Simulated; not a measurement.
# What PBE and r²SCAN cost for B2O

The system is a crystal of composition B2O. A run at the r²SCAN level (6 atoms, 14×14×12 k mesh) needed 24 s, on 1 thread of an Intel Xeon 6975P-C (Granite Rapids). Every run below took under five minutes.

Cell: 6 atoms, space group Cmcm, edges of 8.662, 8.662 and 2.777 Å, angles of 90°, 90° and 164.4°, 9.36 Å³ per atom. Single points with forces and stress, run with an electronic-structure code. Settings: a 14×14×12 k mesh; no spin polarisation. Hardware for each run: 1 thread of an Intel Xeon 6975P-C (Granite Rapids).
- PBE (plane waves to 420 eV with PAW; also bands on a path, DOS, Bader charges, populations and fields on a grid): 86 s; no gap, pressure 0.0 GPa, largest force 0.003 eV/Å
- r²SCAN (plane waves to 500 eV with PAW): 24 s; no gap, pressure −2.6 GPa, largest force 0.414 eV/Å

No ratio is drawn from the two times, since the runs differ in settings.

The r²SCAN run was launched with `dft run input.yaml --threads 1 --pin off --max-ram 2560MiB --backend cpu --events-out ev --progress --plain --runs-dir out`.

Each time is the wall time of a single run on a shared host, where other jobs can slow it. The program was a development build of December 2026, and later builds may differ in speed. Results belong to these settings; their convergence is not shown here.
